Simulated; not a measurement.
# Timings for InAlNH2Cl: HF and r²SCAN

InAlNH2Cl has 6 atoms, and is taken here as neutral and with spin multiplicity 1. A run at the r²SCAN-D4/def2-SVP level (86 basis functions) finished in 1.4 s, on 1 thread of an Intel Xeon 6975P-C (Granite Rapids).

Neighbour distances include: In–Cl 2.53 Å, Al–Cl 2.28 Å, Al–N 1.70 Å, Al–H 1.65 Å. Single points, run with an electronic-structure code. Each run used 1 thread of an Intel Xeon 6975P-C (Granite Rapids).
- r²SCAN-D4 (def2-SVP, 86 functions; no search from other starts; core potential): 1.4 s; energy −948.46896 hartree, HOMO–LUMO gap 1.10 eV
- HF (STO-3G, 52 functions): 0.83 s; energy −6431.31903 hartree

No cost ratio is given, since the runs differ in settings.

The r²SCAN-D4/def2-SVP run was launched with `dft run input.yaml --threads 1 --pin off --max-ram 2610MiB --events-out events.jsonl --progress --plain --runs-dir runs`.

Each time is the wall time of a single run on a host shared with other jobs, which makes it rough. The times of the program are those of a development build of December 2026. Unless noted, its times include a search for a lower state from other starts. Results belong to these settings; their convergence is not shown here.
